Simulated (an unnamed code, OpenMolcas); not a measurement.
What PBE and CCSD(T) cost for As4

As4 (SMILES [As]12[As]3[As]1[As]23) has 4 atoms, and is taken here as neutral and with spin multiplicity 3, which need not be its ground state. A run at the CCSD(T)/cc-pVDZ level (108 basis functions) needed 3.4 min in the unnamed code, on 1 thread of an Intel Xeon Platinum 8559C (Emerald Rapids).

Neighbour distances: As–As 2.42 Å. Single points, run with the unnamed code. Settings: cc-pVDZ (108 functions); unrestricted. Each run used 1 thread of an Intel Xeon Platinum 8559C (Emerald Rapids).

Method   Energy (hartree)  Correlation energy (hartree)  Wall time  Notes
PBE      −8942.03117       –                             77 s
SVWN5    −8930.29645       –                             42 s
HF       −8936.63095       –                             1.7 min
BHLYP    −8943.27280       –                             66 s
HSE06    −8942.28597       –                             3.6 min
PBE0     −8942.27703       –                             2.8 min
B2PLYP   −8941.69259       –                             1.7 min    36 frozen orbitals
MP2      −8937.09494       −0.46399                      2.7 min    36 frozen orbitals
RPA@PBE  −8937.31855       −0.76575                      1.8 min    36 frozen orbitals
CCSD(T)  −8937.14286       −0.51191                      3.4 min    36 frozen orbitals

No ratio to PBE is drawn for the higher levels, because of different settings or searches for a lower state. MP2 gives 91 % of the correlation energy of CCSD(T).

The geometry is the same as above. Single points, run with OpenMolcas 26.06. Settings: cc-pVDZ (108 functions); unrestricted. Hardware for each run: 1 thread of an AMD EPYC 7R43 (Zen 3).

Method  Energy (hartree)  Dipole (D)
PBE     −8942.03119       0.00
r²SCAN  −8943.31902       0.16
HF      −8936.63095       0.36
PBE0    −8942.27506       0.00

The CCSD(T) run was launched with:
    dft run input.yaml --threads 1 --pin off --max-ram 3480MiB --events-out events.jsonl --progress --plain --runs-dir runs

Each time is the wall time of a single run on a shared host, where other jobs can slow it. The unnamed code was a development build of December 2026, and later builds may differ in speed. Unless noted, its times include a search for a lower state from other starts. Results belong to these settings; their convergence is not shown here.
